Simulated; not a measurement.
# The cost of calculations on AlSnPH6

AlSnPH6 has 9 atoms, and is taken here as neutral and with spin multiplicity 1. A run at the CCSD(T)/def2-TZVP level (160 basis functions) took 14 s, on 2 threads of an Intel Xeon 6975P-C (Granite Rapids).

Neighbour distances include: Sn–P 2.65 Å, Al–Sn 3.18 Å, Al–P 2.40 Å, Sn–H 1.78 to 1.96 Å. Single points, computed with an electronic-structure code. Settings: core potential. Each run used 2 threads of an Intel Xeon 6975P-C (Granite Rapids).

| Method | Basis | Energy (hartree) | Correlation energy (hartree) | HOMO–LUMO gap (eV) | Dipole (D) | Wall time | Notes |
| --- | --- | --- | --- | --- | --- | --- | --- |
| PBE0 | def2-TZVPD (196 functions) | −801.46422 | – | 5.43 | 2.18 | 3.9 s | also forces |
| CCSD(T) | def2-TZVP (160 functions) | −800.13906 | −0.62507 | – | – | 14 s | 14 frozen orbitals |

No cost ratio is given, since the runs differ in settings.

The CCSD(T)/def2-TZVP run was launched with `dft run input.yaml --threads 2 --pin off --max-ram 4350MiB --events-out events.jsonl --progress --plain --runs-dir runs`.

Times are wall-clock times, each measured once on a shared host, where other jobs can slow it. The program was a development build of December 2026, and later builds may differ in speed. Unless noted, its times include a search for a lower state from other starts. Results belong to these settings; their convergence is not shown here.
